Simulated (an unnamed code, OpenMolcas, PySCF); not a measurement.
# What PBE and B3LYP cost for C2H7NSi

C2H7NSi (SMILES C=C[SiH2]N) has 11 atoms, and is taken here as neutral and with spin multiplicity 1.

Neighbour distances include: Si–N 1.72 Å, Si–C 1.86 Å, C–C 1.33 Å, Si–H 1.49 Å. Single points, computed with the unnamed code. Settings: cc-pVDZ (95 functions). Hardware for each run: 1 thread of an Arm Neoverse V2.

| Method | Energy (hartree) | Correlation energy (hartree) | HOMO–LUMO gap (eV) | Wall time | Notes |
| --- | --- | --- | --- | --- | --- |
| PBE | −424.32251 | – | 4.68 | 7.2 s |  |
| revPBE | −424.55586 | – | 4.71 | 7.2 s |  |
| r²SCAN | −424.55174 | – | 5.18 | 14 s |  |
| HF | −423.19934 | – | 14.12 | 3.3 s |  |
| B3LYP | −424.68395 | – | 6.71 | 8.4 s |  |
| PBE0 | −424.37510 | – | 7.16 | 8.4 s |  |
| ωB97M-V | −424.56712 | – | 11.72 | 73 s |  |
| PBE-QIDH | −424.23048 | – | – | 12 s | 8 frozen orbitals |
| MP2 | −423.73925 | −0.53991 | – | 3.9 s | 8 frozen orbitals |
| RPA@PBE | −424.07518 | −0.90977 | – | 13 s | 8 frozen orbitals |
| CCSD(T) | −423.80959 | −0.61025 | – | 27 s | 8 frozen orbitals |

At the same numerical settings on the same kind of machine, PBE-QIDH took about 1.7 times as long as PBE, MP2 about 0.54 times and RPA@PBE about 1.7 times. A ratio under one can come from fewer iterations or a quieter host. No ratio to PBE is drawn for CCSD(T), since the runs differ in settings. MP2 gives 88 % of the correlation energy of CCSD(T).

Another geometry was used too. Neighbour distances include: Si–N 1.73 Å, Si–C 1.87 Å, C–C 1.34 Å, Si–H 1.50 Å. NMR calculations, computed with PySCF 2.14.0 (with in-house routines). Settings: pcSseg-2 (249 functions); density fitting. Each one ran with 1 thread of an Arm Neoverse V1.

| Method | Mean C shielding (ppm) | Mean H shielding (ppm) | HOMO–LUMO gap (eV) |
| --- | --- | --- | --- |
| PBE | 31.5 | 26.90 | 4.42 |
| B3LYP | 30.6 | 27.21 | 6.36 |

Neighbour distances include: Si–N 1.72 Å, Si–C 1.86 Å, C–C 1.33 Å, Si–H 1.49 Å. Single points, run with OpenMolcas 26.06. Settings: cc-pVDZ (95 functions). Each one ran with 1 thread of an Intel Xeon Platinum 8259CL (Cascade Lake).

| Method | Energy (hartree) | Correlation energy (hartree) | HOMO–LUMO gap (eV) | Dipole (D) | Notes |
| --- | --- | --- | --- | --- | --- |
| PBE | −424.32251 | – | 4.68 | 1.40 | also forces |
| r²SCAN | −424.55175 | – | 5.17 | 1.43 | also forces |
| HF | −423.19934 | – | 14.12 | 1.52 | also forces |
| B3LYP | −424.68395 | – | 6.71 | 1.39 | also forces |
| B2PLYP | −424.38176 | – | – | – | 8 frozen orbitals |
| MP2 | −423.73925 | −0.53991 | – | – | 8 frozen orbitals |
| CCSD(T) | −423.80959 | −0.61025 | – | – | 8 frozen orbitals |

MP2 gives 88 % of the correlation energy of CCSD(T).

The CCSD(T)/cc-pVDZ (OpenMolcas) run was launched with `pymolcas job.input > job.log`.

Each time is the wall time of a single run on a host shared with other jobs, which makes it rough. The unnamed code was a development build of December 2026, and later builds may differ in speed. Unless noted, its times include a search for a lower state from other starts. The results hold for the settings shown, and need not be converged.
